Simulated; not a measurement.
Timings for CH5BrCaSi: PBE0, CCSD(T) and more

CH5BrCaSi has 9 atoms, and is taken here as neutral and with spin multiplicity 1. A run at the CCSD(T)/def2-SVP level (113 basis functions) finished in 15 s, on 2 threads of an Arm Neoverse V1. Every run below took under a minute.

Neighbour distances include: Ca–Br 2.63 Å, Ca–Si 3.04 Å, Ca–C 2.42 Å, Si–C 1.84 Å. Single points, run with an electronic-structure code. Each one ran with 2 threads of an Arm Neoverse V1.

Method   Basis                       Energy (hartree)  Correlation energy (hartree)  HOMO–LUMO gap (eV)  Dipole (D)  Wall time  Notes
PBE0     def2-TZVPD (218 functions)  −3581.80544       –                             4.70                3.38        12 s       also forces
MP2      def2-TZVPP (227 functions)  −3579.79157       −0.79170                      –                   –           6.6 s      20 frozen orbitals
CCSD(T)  def2-SVP (113 functions)    −3579.11556       −0.66284                      –                   –           15 s       20 frozen orbitals

No ratio to PBE0/def2-TZVPD is drawn for MP2/def2-TZVPP or CCSD(T)/def2-SVP, since the runs differ in settings.

The CCSD(T)/def2-SVP run was launched with:
    dft run input.yaml --threads 2 --pin off --max-ram 4350MiB --events-out events.jsonl --progress --plain --runs-dir runs

Each time is the wall time of a single run on a shared host, where other jobs can slow it. The times of the program are those of a development build of December 2026. Unless noted, its times include a search for a lower state from other starts. Results belong to these settings; their convergence is not shown here.
